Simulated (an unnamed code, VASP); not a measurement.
# The cost of calculations on La2H5

The system is a crystal of composition La2H5. A relaxation of cell and atoms at the r²SCAN level (14 atoms, 8×8×8 k mesh) took 4.0 min in the unnamed code, on 1 thread of an Arm Neoverse V2.

Starting cell: 14 atoms, space group I4_1/amd, edges of 6.907 Å, angles of 132.3°, 132.3° and 69.7°, 12.62 Å³ per atom. Relaxation of cell and atoms, computed with the unnamed code. Settings: plane waves to 500 eV with PAW; an 8×8×8 k mesh; no spin polarisation. r²SCAN took 4.0 min on 1 thread of an Arm Neoverse V2. Result: relaxed volume 12.65 Å³/atom, no gap.

The cell is the same as at the start above. Single point with forces and stress, computed with VASP 6.6.1. Settings: plane waves to 520 eV with PAW (H, La); a 4×4×4 k mesh; no spin polarisation; PBE. Result: no gap, pressure −0.2 GPa.

A busy host probably lengthened the run of PBE.

The r²SCAN run was launched with `dft run input.yaml --threads 1 --pin off --max-ram 2560MiB --backend cpu --events-out ev --progress --plain --runs-dir out`.

Times are wall-clock times, each measured once on a host shared with other jobs, which makes it rough. The unnamed code was a development build of December 2026, and later builds may differ in speed. Results belong to these settings; their convergence is not shown here.
